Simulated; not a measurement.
# What r²SCAN and B3LYP cost for CH3BClNO

CH3BClNO (SMILES C=NB(O)Cl) has 8 atoms, and is taken here as neutral and with spin multiplicity 1. A geometry optimisation at the B3LYP/def2-SVP level (89 basis functions) needed 71 s, on 1 thread of an AMD EPYC 7R43 (Zen 3).

Neighbour distances at the start include: B–Cl 1.85 Å, C–N 1.31 Å, B–O 1.44 Å, B–N 1.52 Å. Geometry optimisation, computed with an electronic-structure code. Settings: def2-SVP (89 functions). B3LYP took 71 s on 1 thread of an AMD EPYC 7R43 (Zen 3). Result: energy −654.76740 hartree, dipole 1.25 D.

Neighbour distances at the start include: B–Cl 1.80 Å, C–N 1.26 Å, B–O 1.37 Å, B–N 1.41 Å. Geometry optimisation, computed with an electronic-structure code. Settings: def2-SVP (89 functions). r²SCAN-D4 took 55 s on 1 thread of an Arm Neoverse V2. Result: energy −654.61306 hartree, dipole 1.31 D.

The B3LYP run was launched with `dft run input.yaml --threads 1 --pin off --max-ram 2048MiB --backend cpu --events-out ev --progress --plain --runs-dir out`.

Each time is the wall time of a single run on a shared host, where other jobs can slow it. The times of the program are those of a development build of December 2026. Unless noted, its times include a search for a lower state from other starts. The results hold for the settings shown, and need not be converged.
